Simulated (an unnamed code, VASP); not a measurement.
# Timings for WS2: PBEsol and more

The system is a sheet of composition WS2.

Cell: 3 atoms, edges of 3.153, 3.153 and 18.000 Å, angles of 90°, 90° and 120°. Single points with analysis of states, computed with the unnamed code.

| Method | Basis | k mesh | Gap (eV) | Wall time | Hardware | Notes |
| --- | --- | --- | --- | --- | --- | --- |
| PBEsol | PAW, 420 eV | 12×12×1 | 1.90 | 1.9 s | 4 threads, Intel Xeon 6975P-C (Granite Rapids) | no spin polarisation |
| r²SCAN+SOC | fully relativistic PAW, 500 eV | 12×12×1 | 1.78 | 41 s | 4 threads, Intel Xeon Platinum 8488C (Sapphire Rapids) | noncollinear spin |
| HSE06+SOC | fully relativistic PAW, 420 eV | 9×9×1 | 2.12 | 5.1 min | 8 threads, AMD EPYC 9R45 (Zen 5) | noncollinear spin |

No ratio to PBEsol is drawn for r²SCAN+SOC or HSE06+SOC, since the runs differ in hardware and settings.

Another structure of this composition: 3 atoms, edges of 3.180, 3.180 and 12.125 Å, angles of 90°, 90° and 120°. Single point, computed with VASP 6.6.1. Settings: plane waves to 350 eV with PAW (S_GW, W_sv_GW); a 12×12×1 k mesh; no spin polarisation; G₀W₀@PBE (116 bands; screening to 80 eV; PRECFOCK = Fast). Result: gap 2.51 eV.

The 2.51 eV of G₀W₀@PBE is a quasiparticle gap; its starting point has 1.81 eV.

Another structure of this composition, at the start: 3 atoms, edges of 3.170, 3.170 and 17.140 Å, angles of 90°, 90° and 120°. Relaxations of the atoms and part of the cell, run with the unnamed code. Settings: a 12×12×1 k mesh; no spin polarisation. Each run used 2 threads of an Intel Xeon Platinum 8559C (Emerald Rapids).

| Method | Basis | Gap (eV) | Wall time | Notes |
| --- | --- | --- | --- | --- |
| LDA | PAW (an earlier set), 420 eV | 1.99 | 23 s |  |
| r²SCAN | PAW (an earlier set), 500 eV | 1.90 | 60 s | also fields on a grid |

No cost ratio is given, since the runs differ in settings.

Each step of the G₀W₀@PBE run was launched with `mpirun -np 4 vasp_std > vasp.out`.

Each time is the wall time of a single run on a host shared with other jobs, which makes it rough. The times of the unnamed code are those of a development build of December 2026. With spin, its times can include a search for a lower state. Gaps are read on the k mesh, which can miss the band edges. Results belong to these settings; their convergence is not shown here.
